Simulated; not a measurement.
# How long does CCSD(T) take for SnSiH2F2?

SnSiH2F2 (SMILES F[SiH](F)[SnH]) has 6 atoms, and is taken here as neutral and with spin multiplicity 1. A run at the CCSD(T)/def2-TZVP level (161 basis functions) needed 36 s, on 2 threads of an Intel Xeon Platinum 8375C (Ice Lake). Every run below took under a minute.

Neighbour distances: Sn–Si 2.50 Å, Si–F 1.62 Å, Sn–H 1.78 Å, Si–H 1.63 Å. Single points, run with an electronic-structure code. Settings: core potential. Hardware for each run: 2 threads of an Intel Xeon Platinum 8375C (Ice Lake).

| Method | Basis | Energy (hartree) | Correlation energy (hartree) | HOMO–LUMO gap (eV) | Dipole (D) | Wall time | Notes |
| --- | --- | --- | --- | --- | --- | --- | --- |
| PBE0 | def2-TZVPD (197 functions) | −704.57064 | – | 4.73 | 2.86 | 5.1 s | also forces |
| CCSD(T) | def2-TZVP (161 functions) | −703.47909 | −0.96583 | – | – | 36 s | 11 frozen orbitals |

No ratio is drawn from the two times, since the runs differ in settings.

Another geometry was used too. Neighbour distances: Sn–Si 2.64 Å, Si–F 1.61 Å, Sn–H 1.79 Å, Si–H 1.47 Å. Single point, computed with an electronic-structure code. Settings: def2-SVP (82 functions); no search from other starts; core potential. r²SCAN-D4 took 1.4 s on 2 threads of an Intel Xeon Platinum 8375C (Ice Lake). Result: energy −704.47544 hartree, HOMO–LUMO gap 1.76 eV.

The CCSD(T)/def2-TZVP run was launched with `dft run input.yaml --threads 2 --pin off --max-ram 4350MiB --events-out events.jsonl --progress --plain --runs-dir runs`.

Each time is the wall time of a single run on a shared host, where other jobs can slow it. The times of the program are those of a development build of December 2026. Unless noted, its times include a search for a lower state from other starts. The results hold for the settings shown, and need not be converged.
